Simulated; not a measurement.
# The cost of calculations on C2H6FGa

C2H6FGa has 10 atoms, and is taken here as neutral and with spin multiplicity 1. A run at the r²SCAN-D4/def2-SVP level (104 basis functions) took 3.6 s, on 2 threads of an Intel Xeon at 2.5 GHz (Skylake/Cascade Lake). Every run below took under ten seconds.

Neighbour distances: Ga–F 1.81 Å, C–C 1.52 Å, C–H 1.09 Å. No bond of normal length joins C2H6 and GaF, which come within 2.92 Å. Single points, computed with an electronic-structure code. Each run used 2 threads of an Intel Xeon at 2.5 GHz (Skylake/Cascade Lake).
- r²SCAN-D4 (def2-SVP, 104 functions; no search from other starts): 3.6 s; energy −2104.08125 hartree
- HF (STO-3G, 39 functions): 4.8 s; energy −2077.16952 hartree

No ratio is drawn from the two times, since the runs differ in settings.

The r²SCAN-D4/def2-SVP run was launched with `dft run input.yaml --threads 2 --pin off --max-ram 4350MiB --events-out events.jsonl --progress --plain --runs-dir runs`.

Each time is the wall time of a single run on a shared host, where other jobs can slow it. The times of the program are those of a development build of December 2026. Unless noted, its times include a search for a lower state from other starts. The results hold for the settings shown, and need not be converged.
